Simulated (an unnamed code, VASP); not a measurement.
# How long does r²SCAN take for HgGe3S4?

The system is a crystal of composition HgGe3S4. A relaxation of cell and atoms at the r²SCAN+rVV10 level (8 atoms, 6×6×6 k mesh) needed 38 s in the unnamed code, on 4 threads of an Intel Xeon 6975P-C (Granite Rapids).

Starting cell: 8 atoms, space group I4/mmm, edges of 6.603 Å, angles of 132.3°, 132.3° and 69.8°, 19.32 Å³ per atom. Relaxation of cell and atoms, run with the unnamed code. Settings: plane waves to 500 eV with PAW; a 6×6×6 k mesh; no spin polarisation. r²SCAN+rVV10 took 38 s on 4 threads of an Intel Xeon 6975P-C (Granite Rapids). Result: relaxed volume 19.70 Å³/atom, no gap.

The cell is the same as at the start above. Single point with forces and stress, computed with VASP 6.6.1. Settings: plane waves to 500 eV with PAW (Ge_d, Hg, S); a 6×6×6 k mesh; no spin polarisation; PBEsol with 1 MPI rank on an AMD EPYC (Zen 5). Result: no gap, pressure 0.1 GPa, largest force 0.024 eV/Å.

The r²SCAN+rVV10 run was launched with `dft run input.yaml --threads 4 --pin off --max-ram 4608MiB --backend cpu --events-out ev --progress --plain --runs-dir out`.

Each time is the wall time of a single run on a host shared with other jobs, which makes it rough. The times of the unnamed code are those of a development build of December 2026. The results hold for the settings shown, and need not be converged.
